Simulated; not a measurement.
# What HF and r²SCAN cost for GeSi2H5Cl

GeSi2H5Cl (SMILES [SiH2]=[GeH][SiH2]Cl) has 9 atoms, and is taken here as neutral and with spin multiplicity 1. A run at the r²SCAN-D4/def2-SVP level (111 basis functions) took 2.8 s, on 2 threads of an Arm Neoverse V2. Every run below took under ten seconds.

Neighbour distances: Ge–Si 2.32 to 2.41 Å, Si–Cl 2.06 Å, Ge–H 1.59 Å, Si–H 1.46 to 1.48 Å. Single points, computed with an electronic-structure code. Each run used 2 threads of an Arm Neoverse V2.
- r²SCAN-D4 (def2-SVP, 111 functions; no search from other starts): 2.8 s; energy −3118.50732 hartree, HOMO–LUMO gap 2.12 eV
- HF (STO-3G, 50 functions): 0.30 s; energy −3080.42747 hartree

No ratio is drawn from the two times, since the runs differ in settings.

The r²SCAN-D4/def2-SVP run was launched with `dft run input.yaml --threads 2 --pin off --max-ram 4350MiB --events-out events.jsonl --progress --plain --runs-dir runs`.

Each time is the wall time of a single run on a shared host, where other jobs can slow it. The program was a development build of December 2026, and later builds may differ in speed. Unless noted, its times include a search for a lower state from other starts. Results belong to these settings; their convergence is not shown here.
